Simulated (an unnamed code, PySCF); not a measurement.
# C3H6F: results and run times by method

C3H6F (SMILES C[C](C)F) has 10 atoms, and is taken here as neutral and with spin multiplicity 2. A run at the CCSD(T)/def2-SVP level (86 basis functions) needed 11 s in the unnamed code, on 1 thread of an Arm Neoverse V2.

Neighbour distances: C–F 1.37 Å, C–C 1.49 Å, C–H 1.09 to 1.11 Å. Single points, computed with the unnamed code. Settings: unrestricted. Each run used 1 thread of an Arm Neoverse V2.

| Method | Basis | Energy (hartree) | Correlation energy (hartree) | Dipole (D) | Wall time | Notes |
| --- | --- | --- | --- | --- | --- | --- |
| PBE0 | def2-TZVPD (205 functions) | −217.56648 | – | 1.76 | 11 s | also forces |
| MP2 | def2-TZVPP (208 functions) | −217.32532 | −0.74048 | – | 6.6 s | 4 frozen orbitals |
| CCSD(T) | def2-SVP (86 functions) | −216.97698 | −0.64703 | – | 11 s | 4 frozen orbitals |

No ratio to PBE0/def2-TZVPD is drawn for MP2/def2-TZVPP or CCSD(T)/def2-SVP, since the runs differ in settings.

Another geometry was used too. Neighbour distances: C–F 1.35 Å, C–C 1.48 Å, C–H 1.10 to 1.11 Å. Single points, computed with PySCF 2.14.0 (with in-house routines). Settings: def2-TZVP (160 functions); unrestricted; density fitting. Hardware for each run: 1 thread of an Arm Neoverse N1.

| Method | Energy (hartree) | Dipole (D) |
| --- | --- | --- |
| PBE-D3(BJ) | −217.55052 | 1.49 |
| M06-2X | −217.70623 | 1.70 |

Another geometry was used too. Neighbour distances: C–F 1.36 Å, C–C 1.48 Å, C–H 1.09 to 1.10 Å. Single point, run with the unnamed code. Settings: def2-SVP (86 functions); unrestricted; no search from other starts. r²SCAN-D4 took 3.6 s on 1 thread of an Arm Neoverse V2. Result: energy −217.43769 hartree.

The CCSD(T)/def2-SVP run was launched with `dft run input.yaml --threads 1 --pin off --max-ram 2610MiB --events-out events.jsonl --progress --plain --runs-dir runs`.

Times are wall-clock times, each measured once on a shared host, where other jobs can slow it. The unnamed code was a development build of December 2026, and later builds may differ in speed. Unless noted, its times include a search for a lower state from other starts. Results belong to these settings; their convergence is not shown here.
